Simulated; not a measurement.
# C2H5InS: results and run times by method

C2H5InS (SMILES SC=[CH][InH2]) has 9 atoms, and is taken here as neutral and with spin multiplicity 1. A run at the CCSD(T)/def2-TZVPP level (224 basis functions) needed 57 s, on 4 threads of an Intel Xeon Platinum 8488C (Sapphire Rapids).

Neighbour distances include: In–C 2.13 Å, C–S 1.74 Å, C–C 1.34 Å, In–H 1.72 to 1.73 Å. Single points, computed with an electronic-structure code. Settings: core potential. Each run used 4 threads of an Intel Xeon Platinum 8488C (Sapphire Rapids).

| Method | Basis | Energy (hartree) | Correlation energy (hartree) | HOMO–LUMO gap (eV) | Dipole (D) | Wall time | Notes |
| --- | --- | --- | --- | --- | --- | --- | --- |
| LDA | def2-TZVPP (224 functions) | −665.09166 | – | 2.80 | – | 0.85 s |  |
| BLYP-D4 | def2-TZVPP (224 functions) | −667.45807 | – | 2.81 | – | 1.4 s |  |
| B97M-V | def2-TZVPP (224 functions) | −667.43629 | – | 3.16 | – | 4.7 s |  |
| r²SCAN-D4 | def2-TZVPP (224 functions) | −667.52440 | – | 3.31 | 0.56 | 2.5 s | also forces |
| HSE06-D4 | def2-TZVPP (224 functions) | −667.28221 | – | 3.89 | – | 2.0 s |  |
| PBE0-D4 | def2-TZVPP (224 functions) | −667.29628 | – | 4.64 | – | 2.2 s |  |
| r²SCAN0-D4 | def2-TZVPP (224 functions) | −667.47642 | – | 4.90 | – | 2.9 s |  |
| B2PLYP | def2-TZVPP (224 functions) | −667.11063 | – | – | – | 3.5 s | 11 frozen orbitals |
| MP2 | def2-QZVPP (416 functions) | −666.40356 | −1.02118 | – | – | 18 s | 11 frozen orbitals |
| RPA@PBE | def2-TZVPP (224 functions) | −666.58450 | −1.27682 | – | – | 3.6 s | 11 frozen orbitals |
| CCSD(T) | def2-TZVPP (224 functions) | −666.23249 | −0.86625 | – | – | 57 s | 11 frozen orbitals |

With matching settings and hardware, B2PLYP/def2-TZVPP took about 2.4 times as long as BLYP-D4/def2-TZVPP, RPA@PBE/def2-TZVPP about 2.5 times and CCSD(T)/def2-TZVPP about 39 times. No ratio to BLYP-D4/def2-TZVPP is drawn for r²SCAN-D4/def2-TZVPP or MP2/def2-QZVPP, since the runs differ in settings.

The CCSD(T)/def2-TZVPP run was launched with `dft run in.yaml --threads 4 --pin off --events-out ev --progress --plain --max-ram 10444MiB`.

Times are wall-clock times, each measured once on a shared host, where other jobs can slow it. The times of the program are those of a development build of December 2026. Unless noted, its times include a search for a lower state from other starts. The results hold for the settings shown, and need not be converged.
